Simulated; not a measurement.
# C5H6BCl: results and run times by method

C5H6BCl (SMILES CB1C=CC=C1Cl) has 13 atoms, and is taken here as neutral and with spin multiplicity 1. A run at the r²SCAN-D4/def2-SVP level (132 basis functions) took 1.6 s, on 2 threads of an Intel Xeon 6975P-C (Granite Rapids). Every run below took under ten seconds.

Neighbour distances: C–Cl 1.72 Å, C–C 1.34 to 1.48 Å, B–C 1.56 to 1.59 Å, C–H 1.08 to 1.09 Å. Single points, run with an electronic-structure code. Each one ran with 2 threads of an Intel Xeon 6975P-C (Granite Rapids).

| Method | Basis | Energy (hartree) | HOMO–LUMO gap (eV) | Wall time | Notes |
| --- | --- | --- | --- | --- | --- |
| r²SCAN-D4 | def2-SVP (132 functions) | −678.68012 | 1.84 | 1.6 s | no search from other starts |
| HF | STO-3G (45 functions) | −669.42111 | – | 0.26 s |  |

No ratio is drawn from the two times, since the runs differ in settings.

The r²SCAN-D4/def2-SVP run was launched with `dft run input.yaml --threads 2 --pin off --max-ram 5220MiB --events-out events.jsonl --progress --plain --runs-dir runs`.

Each time is the wall time of a single run on a shared host, where other jobs can slow it. The times of the program are those of a development build of December 2026. Unless noted, its times include a search for a lower state from other starts. Results belong to these settings; their convergence is not shown here.
